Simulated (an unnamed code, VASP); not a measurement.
The cost of calculations on Ga10As4P6

The system is an interface cell of composition Ga10As4P6. A run at the HSE06 level (20 atoms, 4×4×1 k mesh) took 37 s in the unnamed code, on one NVIDIA H100 GPU and 4 threads of an AMD EPYC 7R13 (Zen 3).

Cell: 20 atoms, edges of 4.002, 4.002 and 26.995 Å, angles of 90°. Single points with forces, populations and analysis of states, computed with the unnamed code. Settings: a 4×4×1 k mesh; no spin polarisation. Each one ran with one NVIDIA H100 GPU and 4 threads of an AMD EPYC 7R13 (Zen 3).

Method  Basis        Gap (eV)  Largest force (eV/Å)  Wall time
r²SCAN  PAW, 500 eV  1.19      0.028                 9.5 s
HSE06   PAW, 420 eV  1.61      0.021                 37 s

No ratio is drawn from the two times, since the runs differ in settings.

The cell is the same as above. Single points with forces and stress, computed with VASP 6.6.1. Settings: no spin polarisation.

Method  Basis                      k mesh  Gap (eV)  Largest force (eV/Å)  Hardware
PBEsol  PAW (As, Ga_d, P), 400 eV  6×6×1   0.85      0.024                 1 MPI rank, Intel Xeon
r²SCAN  PAW (As, Ga_d, P), 440 eV  4×4×1   1.20      0.026                 1 MPI rank, AMD EPYC (Zen 5)

The HSE06 run was launched with:
    dft run in.yaml --threads 4 --pin off --max-ram 61750MiB --runs-dir r --events-out ev --progress --plain --backend cuda --devices 0, --max-vram 37GiB

Each time is the wall time of a single run on a host shared with other jobs, which makes it rough. Other jobs may have used the GPU too. The times of the unnamed code are those of a development build of December 2026. Gaps lie between the cell's highest filled and lowest empty level on the k mesh. The results hold for the settings shown, and need not be converged.
